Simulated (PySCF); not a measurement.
# C6H6F2N2: results and run times by method

C6H6F2N2 (SMILES Cc1cncc(C(F)F)n1) has 16 atoms, and is taken here as neutral and with spin multiplicity 1. A run at the B3LYP/def2-SVP level (170 basis functions) needed 11 s in PySCF, on 1 thread of an Arm Neoverse V1. Every run below took under a minute.

Neighbour distances: C–F 1.36 Å, C–N 1.32 to 1.33 Å, C–C 1.39 to 1.51 Å, C–H 1.08 to 1.10 Å. NMR calculation with field gradients, run with PySCF 2.14.0 (with in-house routines). Settings: pcSseg-1 (200 functions); density fitting; continuum solvent, methanol. ωB97X-D took 40 s on 1 thread of an Arm Neoverse V1. Result: mean C shielding 58.5 ppm, mean H shielding 26.05 ppm, HOMO–LUMO gap 9.63 eV.

The geometry is the same as above. Single point, run with PySCF 2.14.0 (with in-house routines). Settings: def2-SVP (170 functions); density fitting; continuum solvent, methanol. B3LYP took 11 s on 1 thread of an Arm Neoverse V1. Result: energy −541.03186 hartree, HOMO–LUMO gap 5.49 eV, dipole 3.42 D.

Each time is the wall time of a single run on a host shared with other jobs, which makes it rough. Results belong to these settings; their convergence is not shown here.
